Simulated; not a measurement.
# C3H5BeF at 2 levels of theory: results, times and hardware

C3H5BeF has 10 atoms, and is taken here as neutral and with spin multiplicity 1. A run at the r²SCAN-D4/def2-SVP level (90 basis functions) needed 1.4 s, on 2 threads of an Arm Neoverse V1. Every run below took under ten seconds.

Neighbour distances include: Be–F 1.41 Å, C–C 1.20 to 1.44 Å, Be–C 2.12 Å, C–H 1.05 to 1.09 Å. Single points, computed with an electronic-structure code. Hardware for each run: 2 threads of an Arm Neoverse V1.
- r²SCAN-D4 (def2-SVP, 90 functions; no search from other starts): 1.4 s; energy −231.59736 hartree
- HF (STO-3G, 30 functions): 0.20 s; energy −227.56544 hartree

No cost ratio is given, since the runs differ in settings.

The r²SCAN-D4/def2-SVP run was launched with `dft run input.yaml --threads 2 --pin off --max-ram 4350MiB --events-out events.jsonl --progress --plain --runs-dir runs`.

Each time is the wall time of a single run on a shared host, where other jobs can slow it. The program was a development build of December 2026, and later builds may differ in speed. Unless noted, its times include a search for a lower state from other starts. The results hold for the settings shown, and need not be converged.
